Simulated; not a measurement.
Timings for CH4AlClIn: HF and r²SCAN

CH4AlClIn has 8 atoms, and is taken here with a charge of +1 and with spin multiplicity 1. A run at the r²SCAN-D4/def2-SVP level (96 basis functions) finished in 1.8 s, on 1 thread of an Intel Xeon 6975P-C (Granite Rapids). Every run below took under ten seconds.

Neighbour distances include: In–Al 2.94 Å, Al–Cl 2.12 Å, C–Cl 1.87 Å, Al–C 2.03 Å. Single points, computed with an electronic-structure code. Each one ran with 1 thread of an Intel Xeon 6975P-C (Granite Rapids).

Method     Basis                    Energy (hartree)  HOMO–LUMO gap (eV)  Wall time  Notes
r²SCAN-D4  def2-SVP (96 functions)  −932.76155        4.41                1.8 s      no search from other starts; core potential
HF         STO-3G (54 functions)    −6416.02884       –                   0.52 s

No cost ratio is given, since the runs differ in settings.

The r²SCAN-D4/def2-SVP run was launched with:
    dft run input.yaml --threads 1 --pin off --max-ram 2610MiB --events-out events.jsonl --progress --plain --runs-dir runs

Each time is the wall time of a single run on a shared host, where other jobs can slow it. The program was a development build of December 2026, and later builds may differ in speed. Unless noted, its times include a search for a lower state from other starts. Results belong to these settings; their convergence is not shown here.
